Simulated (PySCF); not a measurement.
# The cost of calculations on C2H5

C2H5 has 7 atoms, and is taken here with a charge of −1 and with spin multiplicity 3, which need not be its ground state. A run at the CCSD(T)/ma-def2-TZVP level (100 basis functions) needed 2.3 min in PySCF, on 1 thread of an Arm Neoverse V1.

Neighbour distances: C–C 1.48 Å, C–H 1.09 to 1.11 Å. Single points, computed with PySCF 2.14.0 (with in-house routines). Settings: ma-def2-TZVP (100 functions); unrestricted. Each run used 1 thread of an Arm Neoverse V1.

| Method | Energy (hartree) | Correlation energy (hartree) | Wall time | Notes |
| --- | --- | --- | --- | --- |
| OPBE | −79.11369 | – | 5.3 s | density fitting |
| PBE-D3(BJ) | −79.03134 | – | 3.9 s | density fitting |
| TPSS-D3(BJ) | −79.16515 | – | 10 s | density fitting |
| HF | −78.56979 | – | 0.75 s | density fitting |
| B3LYP-D3(BJ) | −79.15836 | – | 2.3 s | density fitting |
| PBE0-D3(BJ) | −79.04444 | – | 2.9 s | density fitting |
| MP2 | −78.89568 | −0.32588 | 3.1 s | 2 frozen orbitals |
| CCSD(T) | −78.94300 | −0.37319 | 2.3 min | 2 frozen orbitals |

At the same numerical settings on the same kind of machine, CCSD(T) took about 45 times as long as MP2. The highest filled level lies above zero in at least one run, where the extra charge is then held only by the finite basis. MP2 gives 87 % of the correlation energy of CCSD(T).

Times are wall-clock times, each measured once on a host shared with other jobs, which makes it rough. Results belong to these settings; their convergence is not shown here.
